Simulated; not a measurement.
# C3HN3S: results and run times by method

C3HN3S (SMILES N#Cc1csnn1) has 8 atoms, and is taken here as neutral and with spin multiplicity 1. A run at the r²SCAN-D4/def2-SVP level (107 basis functions) finished in 2.6 s, on 2 threads of an Intel Xeon at 2.7 GHz. Every run below took under ten seconds.

Neighbour distances include: N–S 1.66 Å, C–S 1.70 Å, N–N 1.25 Å, C–N 1.14 to 1.35 Å. Single points, computed with an electronic-structure code. Hardware for each run: 2 threads of an Intel Xeon at 2.7 GHz.

| Method | Basis | Energy (hartree) | Wall time | Notes |
| --- | --- | --- | --- | --- |
| r²SCAN-D4 | def2-SVP (107 functions) | −676.78135 | 2.6 s | no search from other starts |
| HF | STO-3G (40 functions) | −667.11387 | 0.49 s |  |

No ratio is drawn from the two times, since the runs differ in settings.

The r²SCAN-D4/def2-SVP run was launched with `dft run input.yaml --threads 2 --pin off --max-ram 4350MiB --events-out events.jsonl --progress --plain --runs-dir runs`.

Times are wall-clock times, each measured once on a host shared with other jobs, which makes it rough. The times of the program are those of a development build of December 2026. Unless noted, its times include a search for a lower state from other starts. The results hold for the settings shown, and need not be converged.
